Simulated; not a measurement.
# The cost of calculations on Rb2TaF7

The system is a crystal of composition Rb2TaF7. A run at the r²SCAN level (20 atoms, 4×4×2 k mesh) finished in 68 s, on 1 thread of an Intel Xeon Platinum 8559C (Emerald Rapids).

Cell: 20 atoms, space group Pmmn, edges of 5.824, 5.889 and 10.465 Å, angles of 90°, 17.95 Å³ per atom. Single points with forces and stress, computed with an electronic-structure code. Settings: a 4×4×2 k mesh; no spin polarisation.
- PBE (plane waves to 420 eV with PAW): 12 s on 4 threads of an Arm Neoverse V1; gap 5.76 eV, pressure 2.7 GPa, largest force 0.218 eV/Å
- r²SCAN (plane waves to 500 eV with PAW; also populations and field gradients): 68 s on 1 thread of an Intel Xeon Platinum 8559C (Emerald Rapids); gap 6.29 eV, pressure −0.3 GPa, largest force 0.197 eV/Å

No ratio is drawn from the two times, since the runs differ in hardware and settings.

The r²SCAN run was launched with `dft run input.yaml --threads 1 --pin off --max-ram 2560MiB --backend cpu --events-out ev --progress --plain --runs-dir out`.

Times are wall-clock times, each measured once on a host shared with other jobs, which makes it rough. The program was a development build of December 2026, and later builds may differ in speed. Gaps are read on the k mesh, which can miss the band edges. The results hold for the settings shown, and need not be converged.
